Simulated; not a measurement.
# Si3H3F2: results and run times by method

Si3H3F2 (SMILES F[SiH]=[Si][SiH2]F) has 8 atoms, and is taken here as neutral and with spin multiplicity 2. A run at the r²SCAN-D4/def2-SVP level (97 basis functions) needed 2.3 s, on 2 threads of an Intel Xeon 6975P-C (Granite Rapids). Every run below took under ten seconds.

Neighbour distances: Si–Si 2.22 to 2.31 Å, Si–F 1.63 Å, Si–H 1.47 to 1.48 Å. Single points, run with an electronic-structure code. Settings: unrestricted. Each one ran with 2 threads of an Intel Xeon 6975P-C (Granite Rapids).

| Method | Basis | Energy (hartree) | Wall time | Notes |
| --- | --- | --- | --- | --- |
| r²SCAN-D4 | def2-SVP (97 functions) | −1069.37633 | 2.3 s | no search from other starts |
| HF | STO-3G (40 functions) | −1054.53068 | 0.59 s |  |

No ratio is drawn from the two times, since the runs differ in settings.

The r²SCAN-D4/def2-SVP run was launched with `dft run input.yaml --threads 2 --pin off --max-ram 4350MiB --events-out events.jsonl --progress --plain --runs-dir runs`.

Times are wall-clock times, each measured once on a host shared with other jobs, which makes it rough. The times of the program are those of a development build of December 2026. Unless noted, its times include a search for a lower state from other starts. Results belong to these settings; their convergence is not shown here.
